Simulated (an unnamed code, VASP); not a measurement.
How long does HSE06 take for Ga3BAs4?

The system is a crystal of composition Ga3BAs4. A run at the HSE06 level (8 atoms, 4×2×2 k mesh) needed 5.8 min in the unnamed code, on 4 threads of an Intel Xeon at 2.5 GHz (Skylake/Cascade Lake).

Cell: 8 atoms, space group Amm2, edges of 3.854, 6.702 and 6.702 Å, angles of 70.3°, 90° and 90°, 20.37 Å³ per atom. Single points with forces, stress and bands on a path, run with the unnamed code. Settings: no spin polarisation. Each run used 4 threads of an Intel Xeon at 2.5 GHz (Skylake/Cascade Lake).

Method  Basis        k mesh  Gap (eV)  Pressure (GPa)  Largest force (eV/Å)  Wall time  Notes
PBE     PAW, 420 eV  6×4×4   0.21      2.6             0.204                 35 s
r²SCAN  PAW, 500 eV  6×4×4   0.46      0.0             0.001                 35 s       also fields on a grid
HSE06   PAW, 420 eV  4×2×2   0.91      0.3             0.188                 5.8 min
PBE0    PAW, 420 eV  4×2×2   1.58      0.1             0.166                 3.8 min

No ratio to PBE is drawn for r²SCAN, HSE06 or PBE0, since the runs differ in settings.

Starting cell: 8 atoms, space group Amm2, edges of 3.898, 6.777 and 6.777 Å, angles of 70.3°, 90° and 90°, 21.07 Å³ per atom. Relaxation of cell and atoms, run with VASP 6.6.1. Settings: plane waves to 600 eV with PAW (As, B, Ga_d); a 6×4×4 k mesh; no spin polarisation; r²SCAN. Result: relaxed volume 20.39 Å³/atom, gap 0.45 eV.

The HSE06 run was launched with:
    dft run input.yaml --threads 4 --pin off --max-ram 6451MiB --backend cpu --events-out ev --progress --plain --runs-dir out

Each time is the wall time of a single run on a host shared with other jobs, which makes it rough. The times of the unnamed code are those of a development build of December 2026. Gaps are read on the k mesh, which can miss the band edges. Results belong to these settings; their convergence is not shown here.
